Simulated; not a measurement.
# What HF and r²SCAN cost for NbHOCl4

NbHOCl4 has 7 atoms, and is taken here as neutral and with spin multiplicity 1. A run at the r²SCAN-D4/def2-SVP level (122 basis functions) needed 1.8 s, on 2 threads of an Intel Xeon 6975P-C (Granite Rapids). Every run below took under ten seconds.

Neighbour distances: Nb–Cl 2.22 to 3.02 Å, Nb–O 1.68 Å, Cl–H 1.27 Å. Single points, run with an electronic-structure code. Each run used 2 threads of an Intel Xeon 6975P-C (Granite Rapids).
- r²SCAN-D4 (def2-SVP, 122 functions; no search from other starts; core potential): 1.8 s; energy −1973.12485 hartree, HOMO–LUMO gap 4.57 eV
- HF (STO-3G, 69 functions): 0.54 s; energy −5609.09197 hartree

No ratio is drawn from the two times, since the runs differ in settings.

The r²SCAN-D4/def2-SVP run was launched with `dft run input.yaml --threads 2 --pin off --max-ram 5220MiB --events-out events.jsonl --progress --plain --runs-dir runs`.

Each time is the wall time of a single run on a shared host, where other jobs can slow it. The program was a development build of December 2026, and later builds may differ in speed. Unless noted, its times include a search for a lower state from other starts. The results hold for the settings shown, and need not be converged.
